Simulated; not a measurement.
# The cost of calculations on C9H21NbO3S

C9H21NbO3S has 35 atoms, and is taken here as neutral and with spin multiplicity 1. A run at the CCSD(T)/def2-SVP level (322 basis functions) needed 40 s, on one NVIDIA H100 GPU and 2 threads of an AMD EPYC 7R13 (Zen 3), building on an earlier run. Every run below took under a minute.

Neighbour distances include: Nb–S 2.19 Å, Nb–O 1.89 Å, C–O 1.43 Å, C–C 1.53 Å. Single points, run with an electronic-structure code. Settings: no search from other starts. Each one ran with one NVIDIA H100 GPU and 2 threads of an AMD EPYC 7R13 (Zen 3).

| Method | Basis | Energy (hartree) | Correlation energy (hartree) | HOMO–LUMO gap (eV) | Dipole (D) | Wall time | Notes |
| --- | --- | --- | --- | --- | --- | --- | --- |
| PBE-D4 | def2-TZVP (575 functions) | −1036.08427 | – | 3.95 | 1.35 | 7.0 s | density fitting; core potential; started from an earlier run; also forces |
| r²SCAN-D4 | def2-TZVP (575 functions) | −1036.62021 | – | 4.28 | – | 6.5 s | density fitting; core potential; started from an earlier run |
| HF | STO-3G (117 functions) | −4679.92000 | – | 12.19 | – | 2.4 s |  |
| PBE0 | def2-SVPD (478 functions) | −1035.33771 | – | – | – | 4.5 s | density fitting; core potential |
| MP2 | def2-TZVP (575 functions) | −1034.80144 | −2.83859 | – | – | 5.0 s | 17 frozen orbitals; core potential; started from an earlier run |
| RPA@PBE | def2-TZVP (575 functions) | −1036.26760 | −4.48839 | – | – | 9.1 s | 17 frozen orbitals; core potential; started from an earlier run |
| CCSD(T) | def2-SVP (322 functions) | −1033.70411 | −2.53301 | – | – | 40 s | 17 frozen orbitals; core potential; started from an earlier run |

No ratio to PBE-D4/def2-TZVP is drawn for the higher levels, since the runs differ in settings. A busy host probably lengthened several of these runs.

The CCSD(T)/def2-SVP run was launched with `dft run in.yaml --threads 2 --pin off --events-out ev --progress --plain --max-ram 22528MiB --backend cuda --devices 0, --max-vram 18GiB`.

Each time is the wall time of a single run on a host shared with other jobs, which makes it rough. Other jobs may have used the GPU too. The program was a development build of December 2026, and later builds may differ in speed. Results belong to these settings; their convergence is not shown here.
